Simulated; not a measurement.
# The cost of calculations on AlPN

AlPN has 3 atoms, and is taken here with a charge of +1 and with spin multiplicity 1. A run at the CCSD(T)/def2-QZVPP level (197 basis functions) finished in 28 s, on 1 thread of an Arm Neoverse V1.

Neighbour distances: P–N 1.53 Å, Al–N 1.82 Å. Single points, computed with an electronic-structure code.

| Method | Basis | Energy (hartree) | Correlation energy (hartree) | Wall time | Hardware | Notes |
| --- | --- | --- | --- | --- | --- | --- |
| BLYP | def2-QZVPP (197 functions) | −638.32767 | – | 88 s | 1 thread, Arm Neoverse V1 | unrestricted |
| PBE | def2-QZVPP (197 functions) | −637.95678 | – | 71 s | 1 thread, Arm Neoverse V1 | unrestricted |
| B97M-V | def2-QZVPP (197 functions) | −638.14581 | – | 2.6 min | 1 thread, Arm Neoverse V1 | unrestricted |
| r²SCAN | def2-QZVPP (197 functions) | −638.21329 | – | 2.4 min | 1 thread, Arm Neoverse V1 | unrestricted |
| HF | def2-QZVPP (197 functions) | −636.90529 | – | 75 s | 1 thread, Arm Neoverse V1 | unrestricted |
| B3LYP | def2-QZVPP (197 functions) | −638.34811 | – | 41 s | 1 thread, Arm Neoverse V1 | unrestricted |
| PBE0 | def2-QZVPP (197 functions) | −637.99152 | – | 28 s | 1 thread, Arm Neoverse V1 | unrestricted |
| ωB97M-V | def2-QZVPP (197 functions) | −638.27016 | – | 29 s | 1 thread, Arm Neoverse V1 | unrestricted |
| B2PLYP | def2-QZVPP (197 functions) | −638.04824 | – | 40 s | 1 thread, Arm Neoverse V1 | 11 frozen orbitals; unrestricted |
| RPA@PBE | cc-pVDZ (50 functions) | −637.32402 | −0.50433 | 23 s | 1 thread, AMD EPYC | 11 frozen orbitals; unrestricted |
| CCSD(T) | def2-QZVPP (197 functions) | −637.33681 | −0.43525 | 28 s | 1 thread, Arm Neoverse V1 | 11 frozen orbitals |
| CCSDT(Q) | cc-pVDZ (50 functions) | −637.19767 | −0.35353 | 14 s | 1 thread, AMD EPYC | 11 frozen orbitals |

No ratio to PBE/def2-QZVPP is drawn for the higher levels, because of different hardware or settings or searches for a lower state. ⟨S²⟩ of the unrestricted determinant reaches 0.52, against 0.00 for a pure spin state.

The CCSD(T)/def2-QZVPP run was launched with `dft run in.yaml --threads 1 --pin off --events-out ev --progress --plain --max-ram 2393MiB`.

Each time is the wall time of a single run on a host shared with other jobs, which makes it rough. The times of the program are those of a development build of December 2026. Unless noted, its times include a search for a lower state from other starts. The results hold for the settings shown, and need not be converged.
